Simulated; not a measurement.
# LiN2 at 6 levels of theory: results, times and hardware

LiN2 (SMILES N#N.[Li+]) has 3 atoms, and is taken here with a charge of +1 and with spin multiplicity 1. A run at the CCSD(T)/def2-TZVPPD level (96 basis functions) took 0.90 s, on 2 threads of an Arm Neoverse V2. Every run below took under ten seconds.

Neighbour distances: N–N 1.09 Å. No bond of normal length joins Li and N2, which come within 2.56 Å. Single points, run with an electronic-structure code. Settings: def2-TZVPPD (96 functions). Each run used 2 threads of an Arm Neoverse V2.

| Method | Energy (hartree) | Correlation energy (hartree) | HOMO–LUMO gap (eV) | Wall time | Notes |
| --- | --- | --- | --- | --- | --- |
| PBE-D4 | −116.72611 | – | – | 0.40 s |  |
| r²SCAN-D4 | −116.80864 | – | – | 1.1 s |  |
| B3LYP-D4 | −116.87763 | – | – | 0.60 s |  |
| PBE0-D4 | −116.72557 | – | 11.25 | 0.50 s |  |
| ωB97M-V | −116.84341 | – | – | 1.9 s |  |
| CCSD(T) | −116.66402 | −0.42391 | – | 0.90 s | 2 frozen orbitals |

At the same numerical settings on the same kind of machine, ωB97M-V took about 1.8 times as long as r²SCAN-D4. No ratio to r²SCAN-D4 is drawn for B3LYP-D4, PBE0-D4 or CCSD(T), because of a very short run.

The CCSD(T) run was launched with `dft run in.yaml --threads 2 --pin off --events-out ev --progress --plain --max-ram 5222MiB`.

Each time is the wall time of a single run on a shared host, where other jobs can slow it. The times of the program are those of a development build of December 2026. Unless noted, its times include a search for a lower state from other starts. Results belong to these settings; their convergence is not shown here.
